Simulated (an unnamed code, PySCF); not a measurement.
# BSi2H4F: results and run times by method

BSi2H4F (SMILES F[Si]B[SiH3]) has 8 atoms, and is taken here as neutral and with spin multiplicity 1.

Neighbour distances: Si–F 1.64 Å, B–Si 1.83 to 1.97 Å, Si–H 1.47 to 1.48 Å, B–H 1.18 Å. Single points, computed with the unnamed code. Each run used 2 threads of an Arm Neoverse V2.

| Method | Basis | Energy (hartree) | Wall time | Notes |
| --- | --- | --- | --- | --- |
| r²SCAN-D4 | def2-SVP (84 functions) | −705.61826 | 1.0 s | no search from other starts |
| HF | STO-3G (32 functions) | −695.83054 | 0.10 s |  |

No cost ratio is given, since the runs differ in settings.

Another geometry was used too. Neighbour distances: Si–F 1.65 Å, B–Si 2.02 to 2.03 Å, Si–H 1.50 Å, B–H 1.21 Å. NMR calculation with field gradients and a triplet excitation, computed with PySCF 2.14.0 (with in-house routines). Settings: pcSseg-2 (214 functions); density fitting; PBE0. Result: mean H shielding 25.00 ppm, HOMO–LUMO gap 3.23 eV.

The r²SCAN-D4/def2-SVP run was launched with `dft run input.yaml --threads 2 --pin off --max-ram 4350MiB --events-out events.jsonl --progress --plain --runs-dir runs`.

Times are wall-clock times, each measured once on a shared host, where other jobs can slow it. The times of the unnamed code are those of a development build of December 2026. Unless noted, its times include a search for a lower state from other starts. Results belong to these settings; their convergence is not shown here.
